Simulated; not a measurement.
# Timings for ZrHOBrCl2: BLYP, CCSD(T) and more

ZrHOBrCl2 (SMILES [OH][Zr]([Cl])([Cl])[Br]) has 6 atoms, and is taken here as neutral and with spin multiplicity 1. A run at the CCSD(T)/def2-TZVPP level (233 basis functions) needed 5.6 min, on 4 threads of an Arm Neoverse V1.

Neighbour distances: Zr–Br 2.49 Å, Zr–Cl 2.33 Å, Zr–O 1.88 Å, O–H 0.95 Å. Single points, computed with an electronic-structure code. Settings: core potential. Each run used 4 threads of an Arm Neoverse V1.

| Method | Basis | Energy (hartree) | Correlation energy (hartree) | HOMO–LUMO gap (eV) | Dipole (D) | Wall time | Notes |
| --- | --- | --- | --- | --- | --- | --- | --- |
| BLYP-D4 | def2-TZVPP (233 functions) | −3617.81876 | – | 4.69 | – | 3.5 s |  |
| revPBE-D4 | def2-TZVPP (233 functions) | −3617.45753 | – | 4.76 | – | 3.2 s |  |
| B97M-V | def2-TZVPP (233 functions) | −3617.11289 | – | 5.32 | – | 15 s |  |
| r²SCAN-D4 | def2-TZVPP (233 functions) | −3617.74211 | – | 5.21 | 2.93 | 8.0 s | also forces |
| BHLYP-D4 | def2-TZVPP (233 functions) | −3617.69593 | – | 8.85 | – | 5.5 s |  |
| HSE06-D4 | def2-TZVPP (233 functions) | −3617.11903 | – | 6.01 | – | 5.5 s |  |
| PBE0-D4 | def2-TZVPP (233 functions) | −3617.13439 | – | 6.78 | – | 5.5 s |  |
| PBE-QIDH | def2-TZVPP (233 functions) | −3616.58801 | – | – | – | 9.0 s | 20 frozen orbitals |
| MP2 | def2-QZVPP (397 functions) | −3615.53366 | −1.66455 | – | – | 19 s | 20 frozen orbitals |
| RPA@PBE | def2-TZVPP (233 functions) | −3615.58936 | −1.88656 | – | – | 7.0 s | 20 frozen orbitals |
| CCSD(T) | def2-TZVPP (233 functions) | −3615.10328 | −1.31683 | – | – | 5.6 min | 20 frozen orbitals |

On like hardware and at like settings, PBE-QIDH/def2-TZVPP took about 2.6 times as long as BLYP-D4/def2-TZVPP, RPA@PBE/def2-TZVPP about 2.0 times and CCSD(T)/def2-TZVPP about 97 times. No ratio to BLYP-D4/def2-TZVPP is drawn for r²SCAN-D4/def2-TZVPP or MP2/def2-QZVPP, since the runs differ in settings.

The CCSD(T)/def2-TZVPP run was launched with `dft run in.yaml --threads 4 --pin off --events-out ev --progress --plain --max-ram 10444MiB`.

Times are wall-clock times, each measured once on a host shared with other jobs, which makes it rough. The times of the program are those of a development build of December 2026. Unless noted, its times include a search for a lower state from other starts. The results hold for the settings shown, and need not be converged.
